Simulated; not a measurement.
CH4OSiZn at 8 levels of theory: results, times and hardware

CH4OSiZn has 8 atoms, and is taken here as neutral and with spin multiplicity 1. A run at the CCSD(T)/def2-TZVPP level (224 basis functions) finished in 93 s, on 4 threads of an Arm Neoverse V1. Every run below took under five minutes.

Neighbour distances include: Si–O 1.67 Å, Si–C 1.81 Å, C–O 1.47 Å, Si–H 1.48 Å. No bond of normal length joins Zn and CH4OSi, which come within 3.19 Å. Single points, run with an electronic-structure code. Hardware for each run: 4 threads of an Arm Neoverse V1.

Method     Basis                       Energy (hartree)  Correlation energy (hartree)  HOMO–LUMO gap (eV)  Dipole (D)  Wall time  Notes
PBE-D4     def2-TZVPP (224 functions)  −2184.11266       –                             3.74                1.90        2.3 s      also forces
r²SCAN-D4  def2-TZVPP (224 functions)  −2184.54787       –                             4.11                1.90        4.6 s      also forces
PBE0-D4    def2-TZVPP (224 functions)  −2184.15603       –                             5.26                –           3.1 s
ωB97M-V    def2-TZVPP (224 functions)  −2184.48927       –                             8.98                2.27        10 s       also forces
ωB97X-V    def2-TZVPP (224 functions)  −2184.39366       –                             9.16                –           7.0 s
B2PLYP     def2-TZVPP (224 functions)  −2184.16739       –                             –                   –           5.0 s      16 frozen orbitals
MP2        def2-QZVPP (404 functions)  −2182.97440       −1.10141                      –                   –           17 s       16 frozen orbitals
CCSD(T)    def2-TZVPP (224 functions)  −2182.86400       −1.04604                      –                   –           93 s       16 frozen orbitals

On like hardware and at like settings, r²SCAN-D4/def2-TZVPP took about 2.0 times as long as PBE-D4/def2-TZVPP, and ωB97M-V/def2-TZVPP about 4.4 times. No ratio to PBE-D4/def2-TZVPP is drawn for the other higher levels, since the runs differ in settings.

The CCSD(T)/def2-TZVPP run was launched with:
    dft run in.yaml --threads 4 --pin off --events-out ev --progress --plain --max-ram 10444MiB

Times are wall-clock times, each measured once on a host shared with other jobs, which makes it rough. The program was a development build of December 2026, and later builds may differ in speed. Unless noted, its times include a search for a lower state from other starts. The results hold for the settings shown, and need not be converged.
